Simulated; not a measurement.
# What HF and r²SCAN cost for C4H4F3NO

C4H4F3NO (SMILES O=CN=CCC(F)(F)F) has 13 atoms, and is taken here as neutral and with spin multiplicity 1. A run at the r²SCAN-D4/def2-SVP level (146 basis functions) finished in 1.8 s, on 4 threads of an Arm Neoverse V1. Every run below took under ten seconds.

Neighbour distances include: C–F 1.34 Å, C–O 1.20 Å, C–N 1.25 to 1.35 Å, C–C 1.50 to 1.52 Å. Single points, computed with an electronic-structure code. Each one ran with 4 threads of an Arm Neoverse V1.

| Method | Basis | Energy (hartree) | Wall time | Notes |
| --- | --- | --- | --- | --- |
| r²SCAN-D4 | def2-SVP (146 functions) | −583.60213 | 1.8 s | no search from other starts |
| HF | STO-3G (49 functions) | −573.58023 | 0.22 s |  |

No ratio is drawn from the two times, since the runs differ in settings.

The r²SCAN-D4/def2-SVP run was launched with `dft run input.yaml --threads 4 --pin off --max-ram 7830MiB --events-out events.jsonl --progress --plain --runs-dir runs`.

Times are wall-clock times, each measured once on a shared host, where other jobs can slow it. The program was a development build of December 2026, and later builds may differ in speed. Unless noted, its times include a search for a lower state from other starts. The results hold for the settings shown, and need not be converged.
